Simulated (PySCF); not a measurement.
# CH9ClSi3 at 2 levels of theory: results, times and hardware

CH9ClSi3 (SMILES [SiH3][SiH]([SiH3])CCl) has 14 atoms, and is taken here as neutral and with spin multiplicity 1. An NMR calculation at the PBE0/pcSseg-1 level (158 basis functions) took 13 s in PySCF, on 1 thread of an Arm Neoverse V2. Every run below took under five minutes.

Neighbour distances include: Si–Si 2.35 Å, C–Cl 1.79 Å, Si–C 1.90 Å, Si–H 1.49 to 1.50 Å. NMR calculations, computed with PySCF 2.14.0 (with in-house routines). Settings: density fitting.
- PBE0 (pcSseg-1, 158 functions): 13 s on 1 thread of an Arm Neoverse V2; mean C shielding 153.0 ppm, mean H shielding 27.78 ppm, HOMO–LUMO gap 7.38 eV
- mPW1PW91 (pcSseg-2, 334 functions): 1.8 min on 1 thread of an Arm Neoverse N1; mean C shielding 151.5 ppm, mean H shielding 27.73 ppm, HOMO–LUMO gap 7.24 eV

No ratio is drawn from the two times, since the runs differ in hardware and settings.

Each time is the wall time of a single run on a shared host, where other jobs can slow it. The results hold for the settings shown, and need not be converged.
